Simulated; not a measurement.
# Timings for LiCl: PBE and HSE06

The system is a crystal of composition LiCl. A run at the HSE06 level (6 atoms, 3×3×6 k mesh) took 7.0 min, on 1 thread of an Arm Neoverse V2. Every run below took under ten minutes.

Cell: 6 atoms, space group P3_221, edges of 6.192, 6.192 and 3.701 Å, angles of 90°, 90° and 120°, 20.48 Å³ per atom. Single points with forces, stress, bands on a path, DOS, populations and fields on a grid, computed with an electronic-structure code. Settings: plane waves to 420 eV with PAW; no spin polarisation. Hardware for each run: 1 thread of an Arm Neoverse V2.
- PBE (6×6×6 mesh; also Bader charges): 80 s; gap 5.81 eV, pressure 0.0 GPa, largest force 0.002 eV/Å
- HSE06 (3×3×6 mesh): 7.0 min; gap 7.14 eV, pressure −0.5 GPa, largest force 0.019 eV/Å

No cost ratio is given, since the runs differ in settings.

The HSE06 run was launched with `dft run input.yaml --threads 1 --pin off --max-ram 2560MiB --backend cpu --events-out ev --progress --plain --runs-dir out`.

Each time is the wall time of a single run on a host shared with other jobs, which makes it rough. The program was a development build of December 2026, and later builds may differ in speed. Gaps are read on the k mesh, which can miss the band edges. Results belong to these settings; their convergence is not shown here.
